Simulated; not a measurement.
Timings for C2H3PSn: r²SCAN, CCSD(T) and more

C2H3PSn (SMILES [CH2]1[CH]2[P]=[Sn]12) has 7 atoms, and is taken here as neutral and with spin multiplicity 1. A run at the CCSD(T)/def2-SVP level (87 basis functions) finished in 8.4 s, on 1 thread of an Arm Neoverse V2. Every run below took under a minute.

Neighbour distances include: Sn–P 2.46 Å, Sn–C 2.53 to 2.57 Å, C–P 1.81 Å, C–C 1.40 Å. Single points, computed with an electronic-structure code. Settings: core potential. Each run used 1 thread of an Arm Neoverse V2.

Method   Basis                       Energy (hartree)  Correlation energy (hartree)  HOMO–LUMO gap (eV)  Dipole (D)  Wall time  Notes
PBE0     def2-TZVPD (200 functions)  −633.46850        –                             3.49                2.51        11 s       also forces
MP2      def2-TZVPP (196 functions)  −632.36308        −0.79354                      –                   –           9.6 s      11 frozen orbitals
CCSD(T)  def2-SVP (87 functions)     −631.90346        −0.54663                      –                   –           8.4 s      11 frozen orbitals

No ratio to PBE0/def2-TZVPD is drawn for MP2/def2-TZVPP or CCSD(T)/def2-SVP, since the runs differ in settings.

Another geometry was used too. Neighbour distances include: Sn–P 2.42 Å, Sn–C 2.40 to 2.50 Å, C–P 1.77 Å, C–C 1.41 Å. Single point, computed with an electronic-structure code. Settings: def2-SVP (87 functions); no search from other starts; core potential. r²SCAN-D4 took 2.5 s on 1 thread of an Arm Neoverse V2. Result: energy −633.48379 hartree.

The CCSD(T)/def2-SVP run was launched with:
    dft run input.yaml --threads 1 --pin off --max-ram 2610MiB --events-out events.jsonl --progress --plain --runs-dir runs

Each time is the wall time of a single run on a shared host, where other jobs can slow it. The program was a development build of December 2026, and later builds may differ in speed. Unless noted, its times include a search for a lower state from other starts. Results belong to these settings; their convergence is not shown here.
